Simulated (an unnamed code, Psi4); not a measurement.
# ICl2 at 7 levels of theory: results, times and hardware

ICl2 has 3 atoms, and is taken here as neutral and with spin multiplicity 2. A run at the CCSD(T)/def2-TZVPPD level (161 basis functions) needed 4.8 min in the unnamed code, on 2 threads of an Arm Neoverse V2, building on an earlier run.

Neighbour distances: I–Cl 2.58 Å. Single points, computed with the unnamed code. Settings: unrestricted; no search from other starts; core potential; started from an earlier run. Each one ran with 2 threads of an Arm Neoverse V2.

| Method | Basis | Energy (hartree) | Correlation energy (hartree) | Wall time | Notes |
| --- | --- | --- | --- | --- | --- |
| PBE-D4 | def2-TZVPD (151 functions) | −1217.73564 | – | 13 s |  |
| r²SCAN-D4 | def2-TZVPD (151 functions) | −1218.16144 | – | 33 s |  |
| PBE0-D4 | def2-TZVPD (151 functions) | −1217.80916 | – | 21 s |  |
| CCSD(T) | def2-TZVPPD (161 functions) | −1216.53927 | −0.92717 | 4.8 min | 14 frozen orbitals |

No ratio to PBE-D4/def2-TZVPD is drawn for r²SCAN-D4/def2-TZVPD, PBE0-D4/def2-TZVPD or CCSD(T)/def2-TZVPPD, because of different settings or a start from an earlier run.

Another geometry was used too. Neighbour distances: I–Cl 2.60 Å. Single points, computed with Psi4 1.11. Settings: def2-SVPD (89 functions); unrestricted; core potential.

| Method | Energy (hartree) | Hardware | Notes |
| --- | --- | --- | --- |
| TPSS | −1217.73299 | 1 thread, AMD EPYC 7R43 (Zen 3) |  |
| ωB97M-V | −1217.71018 | 1 thread, Intel Xeon 6975P-C (Granite Rapids) |  |
| B2PLYP | −1217.21766 | 1 thread, Intel Xeon 6975P-C (Granite Rapids) | 14 frozen orbitals; density fitting for correlation |

No ratio to TPSS is drawn for ωB97M-V or B2PLYP, since the runs differ in hardware and settings.

The CCSD(T)/def2-TZVPPD run was launched with `dft run in.yaml --threads 2 --pin off --events-out ev --progress --plain --max-ram 4352MiB`.

Times are wall-clock times, each measured once on a shared host, where other jobs can slow it. The unnamed code was a development build of December 2026, and later builds may differ in speed. The results hold for the settings shown, and need not be converged.
